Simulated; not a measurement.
# What PBE and RPA@PBE cost for Ru6

Ru6 has 6 atoms, and is taken here with a charge of +1 and with spin multiplicity 2. A run at the RPA@PBE/def2-TZVP level (240 basis functions) took 41 s, on 4 threads of an Arm Neoverse V1, building on an earlier run.

Neighbour distances: Ru–Ru 2.30 to 3.39 Å. Single points, computed with an electronic-structure code. Settings: unrestricted; no search from other starts; core potential; started from an earlier run.

| Method | Basis | Energy (hartree) | Correlation energy (hartree) | Wall time | Hardware | Notes |
| --- | --- | --- | --- | --- | --- | --- |
| BLYP-D4 | def2-TZVP (240 functions) | −569.19692 | – | 53 s | 4 threads, Arm Neoverse V1 |  |
| PBE-D4 | def2-TZVP (240 functions) | −569.49551 | – | 29 s | 4 threads, Arm Neoverse V2 |  |
| r²SCAN-D4 | def2-TZVP (240 functions) | −569.48007 | – | 2.2 min | 4 threads, Arm Neoverse V1 |  |
| HSE06-D4 | def2-TZVP (240 functions) | −569.06165 | – | 3.1 min | 4 threads, Arm Neoverse V1 |  |
| PBE0-D4 | def2-SVP (186 functions) | −568.90335 | – | 64 s | 4 threads, Arm Neoverse V1 |  |
| MP2 | def2-TZVP (240 functions) | −566.97814 | −2.67546 | 2.5 min | 4 threads, Arm Neoverse V1 | no frozen orbitals |
| RPA@PBE | def2-TZVP (240 functions) | −568.07706 | −4.50943 | 41 s | 4 threads, Arm Neoverse V1 | no frozen orbitals |

No ratio to PBE-D4/def2-TZVP is drawn for the higher levels, since the runs differ in hardware or settings. ⟨S²⟩ of the unrestricted determinant reaches 9.53, against 0.75 for a pure spin state.

The RPA@PBE/def2-TZVP run was launched with `dft run in.yaml --threads 4 --pin off --events-out ev --progress --plain --max-ram 4787MiB`.

Each time is the wall time of a single run on a shared host, where other jobs can slow it. The program was a development build of December 2026, and later builds may differ in speed. Results belong to these settings; their convergence is not shown here.
